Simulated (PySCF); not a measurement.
# The cost of calculations on C5H9CeN2

C5H9CeN2 has 17 atoms, and is taken here with a charge of +1 and with spin multiplicity 1. A run at the ωB97X level (173 basis functions) finished in 19 s in PySCF, on 4 threads of an Arm Neoverse V1, building on an earlier run. Every run below took under a minute.

Neighbour distances include: Ce–N 2.14 Å, Ce–C 2.64 to 2.67 Å, C–C 1.41 to 1.43 Å, Ce–H 2.79 to 2.93 Å. Single points with forces, computed with PySCF 2.14.0. Settings: Ce lcecp-2-SVP with ECP46, C def2-SVP, H def2-SVP, N def2-SVP (173 functions); density fitting; started from an earlier run. Each run used 4 threads of an Arm Neoverse V1.

| Method | Energy (hartree) | HOMO–LUMO gap (eV) | Wall time |
| --- | --- | --- | --- |
| BLYP | −343.48059 | 3.05 | 14 s |
| ωB97X | −343.55737 | 9.03 | 19 s |

No ratio is drawn from the two times, because of a start from an earlier run.

The ωB97X run was launched with `OMP_NUM_THREADS=4 python run.py`.

Each time is the wall time of a single run on a host shared with other jobs, which makes it rough. The results hold for the settings shown, and need not be converged.
